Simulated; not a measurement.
# HfAl143N144: results and run times by method

The system is a supercell of composition HfAl143N144. A run at the HSE06 level (288 atoms, 1×1×1 shifted k mesh) finished in 8.3 min, on one NVIDIA GB200 GPU and 8 threads of an Arm Neoverse V2. Every run below took under ten minutes.

Cell: 288 atoms, edges of 12.455, 16.180 and 14.951 Å, angles of 90°, 10.46 Å³ per atom. Single points with forces, populations and analysis of states, run with an electronic-structure code. Settings: a 1×1×1 shifted k mesh; spin-polarised; symmetry off.
- PBE (plane waves to 420 eV with PAW): 54 s on one NVIDIA H100 GPU and 4 threads of an AMD EPYC 7R13 (Zen 3); gap 0.56 eV, largest force 0.187 eV/Å, net moment 1.00 μB
- r²SCAN (plane waves to 500 eV with PAW): 94 s on one NVIDIA H100 GPU and 4 threads of an AMD EPYC 7R13 (Zen 3); gap 0.93 eV, largest force 0.557 eV/Å, net moment 1.00 μB
- HSE06 (plane waves to 420 eV with PAW): 8.3 min on one NVIDIA GB200 GPU and 8 threads of an Arm Neoverse V2; gap 1.38 eV, largest force 0.419 eV/Å, net moment 1.00 μB

No ratio to PBE is drawn for r²SCAN or HSE06, since the runs differ in hardware or settings. The gap is 0.82 eV wider with HSE06 than with PBE.

The HSE06 run was launched with `dft run in.yaml --threads 8 --pin off --max-ram 118750MiB --runs-dir r --events-out ev --progress --plain --backend cuda --devices 0, --max-vram 170GiB`.

Each time is the wall time of a single run on a shared host, where other jobs can slow it. Other jobs may have used the GPU too. The times of the program are those of a development build of December 2026. With spin, its times can include a search for a lower state. Gaps lie between the cell's highest filled and lowest empty level on the k mesh. Results belong to these settings; their convergence is not shown here.
